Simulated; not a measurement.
# The cost of calculations on C5H7FO2

C5H7FO2 (SMILES C=CC1(F)COCO1) has 15 atoms, and is taken here as neutral and with spin multiplicity 1. A run at the r²SCAN-D4/def2-SVP level (147 basis functions) took 1.8 s, on 4 threads of an Arm Neoverse V2.

Neighbour distances: C–F 1.40 Å, C–O 1.38 to 1.41 Å, C–C 1.32 to 1.56 Å, C–H 1.08 to 1.11 Å. Single points, computed with an electronic-structure code. Each one ran with 4 threads of an Arm Neoverse V2.

| Method | Basis | Energy (hartree) | Wall time | Notes |
| --- | --- | --- | --- | --- |
| r²SCAN-D4 | def2-SVP (147 functions) | −444.42498 | 1.8 s | no search from other starts |
| HF | STO-3G (47 functions) | −436.80411 | 0.16 s |  |

No ratio is drawn from the two times, since the runs differ in settings.

The r²SCAN-D4/def2-SVP run was launched with `dft run input.yaml --threads 4 --pin off --max-ram 7830MiB --events-out events.jsonl --progress --plain --runs-dir runs`.

Each time is the wall time of a single run on a host shared with other jobs, which makes it rough. The times of the program are those of a development build of December 2026. Unless noted, its times include a search for a lower state from other starts. Results belong to these settings; their convergence is not shown here.
